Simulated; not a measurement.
# CH2AlFS: results and run times by method

CH2AlFS has 6 atoms, and is taken here as neutral and with spin multiplicity 1. A run at the r²SCAN-D4/def2-SVP level (74 basis functions) took 4.8 s, on 1 thread of an Intel Xeon at 2.5 GHz (Skylake/Cascade Lake). Every run below took under ten seconds.

Neighbour distances: C–S 1.70 Å, Al–F 1.65 Å, Al–C 2.16 Å, C–H 1.10 Å. Single points, run with an electronic-structure code. Hardware for each run: 1 thread of an Intel Xeon at 2.5 GHz (Skylake/Cascade Lake).

| Method | Basis | Energy (hartree) | Wall time | Notes |
| --- | --- | --- | --- | --- |
| r²SCAN-D4 | def2-SVP (74 functions) | −779.33911 | 4.8 s | no search from other starts |
| HF | STO-3G (30 functions) | −768.69171 | 1.0 s |  |

No ratio is drawn from the two times, since the runs differ in settings. A busy host probably lengthened the run of r²SCAN-D4/def2-SVP.

The r²SCAN-D4/def2-SVP run was launched with `dft run input.yaml --threads 1 --pin off --max-ram 2610MiB --events-out events.jsonl --progress --plain --runs-dir runs`.

Each time is the wall time of a single run on a host shared with other jobs, which makes it rough. The program was a development build of December 2026, and later builds may differ in speed. Unless noted, its times include a search for a lower state from other starts. The results hold for the settings shown, and need not be converged.
